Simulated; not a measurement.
# C24H18 at 2 levels of theory: results, times and hardware

C24H18 has 42 atoms, and is taken here with a charge of +1 and with spin multiplicity 2. A run at the PBE0-D4/def2-TZVP level (852 basis functions) took 17 s, on one NVIDIA H100 GPU and 2 threads of an AMD EPYC 7R13 (Zen 3).

Neighbour distances: C–C 1.39 to 1.48 Å, C–H 1.09 Å. Single points, computed with an electronic-structure code. Settings: def2-TZVP (852 functions); unrestricted; no search from other starts; density fitting. Hardware for each run: one NVIDIA H100 GPU and 2 threads of an AMD EPYC 7R13 (Zen 3).

| Method | Energy (hartree) | Wall time | Notes |
| --- | --- | --- | --- |
| PBE-D4 | −924.33838 | 13 s | started from an earlier run |
| PBE0-D4 | −924.40830 | 17 s |  |

No cost ratio is given, since the runs differ in settings. A busy host probably lengthened the runs of PBE-D4 and PBE0-D4.

The PBE0-D4 run was launched with `dft run in.yaml --threads 2 --pin off --events-out ev --progress --plain --max-ram 32768MiB --backend cuda --devices 0, --max-vram 18GiB`.

Times are wall-clock times, each measured once on a host shared with other jobs, which makes it rough. Other jobs may have used the GPU too. The times of the program are those of a development build of December 2026. The results hold for the settings shown, and need not be converged.
